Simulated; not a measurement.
How long does r²SCAN take for C5H7N2O?

C5H7N2O (SMILES C[n+]1c[nH]c(C=O)c1) has 15 atoms, and is taken here with a charge of +1 and with spin multiplicity 1. A run at the r²SCAN-D4/def2-SVP level (147 basis functions) took 1.6 s, on 4 threads of an Arm Neoverse V2. Every run below took under ten seconds.

Neighbour distances include: C–O 1.19 Å, C–N 1.33 to 1.44 Å, C–C 1.37 to 1.48 Å, N–H 1.01 Å. Single points, run with an electronic-structure code. Hardware for each run: 4 threads of an Arm Neoverse V2.

Method     Basis                     Energy (hartree)  Wall time  Notes
r²SCAN-D4  def2-SVP (147 functions)  −378.73467        1.6 s      no search from other starts
HF         STO-3G (47 functions)     −372.24172        0.16 s

No cost ratio is given, since the runs differ in settings.

The r²SCAN-D4/def2-SVP run was launched with:
    dft run input.yaml --threads 4 --pin off --max-ram 7830MiB --events-out events.jsonl --progress --plain --runs-dir runs

Times are wall-clock times, each measured once on a shared host, where other jobs can slow it. The times of the program are those of a development build of December 2026. Unless noted, its times include a search for a lower state from other starts. The results hold for the settings shown, and need not be converged.
